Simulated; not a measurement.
# How long does r²SCAN take for ScTl3SbBr3?

The system is a crystal of composition ScTl3SbBr3. A run at the r²SCAN level (8 atoms, 8×8×4 k mesh) finished in 1.8 min, on 1 thread of an Arm Neoverse V1. Every run below took under five minutes.

Cell: 8 atoms, space group P4/mmm, edges of 4.514, 4.514 and 14.636 Å, angles of 90°, 37.28 Å³ per atom. Single points with forces and stress, computed with an electronic-structure code. Settings: no spin polarisation. Hardware for each run: 1 thread of an Arm Neoverse V1.

| Method | Basis | k mesh | Gap (eV) | Pressure (GPa) | Largest force (eV/Å) | Wall time |
| --- | --- | --- | --- | --- | --- | --- |
| PBE | PAW, 420 eV | 6×6×2 | 0.18 | 0.0 | 0.006 | 23 s |
| r²SCAN | PAW, 500 eV | 8×8×4 | 0.42 | −0.6 | 0.043 | 1.8 min |

No cost ratio is given, since the runs differ in settings.

The r²SCAN run was launched with `dft run input.yaml --threads 1 --pin off --max-ram 2560MiB --backend cpu --events-out ev --progress --plain --runs-dir out`.

Times are wall-clock times, each measured once on a host shared with other jobs, which makes it rough. The times of the program are those of a development build of December 2026. Gaps are read on the k mesh, which can miss the band edges. Results belong to these settings; their convergence is not shown here.
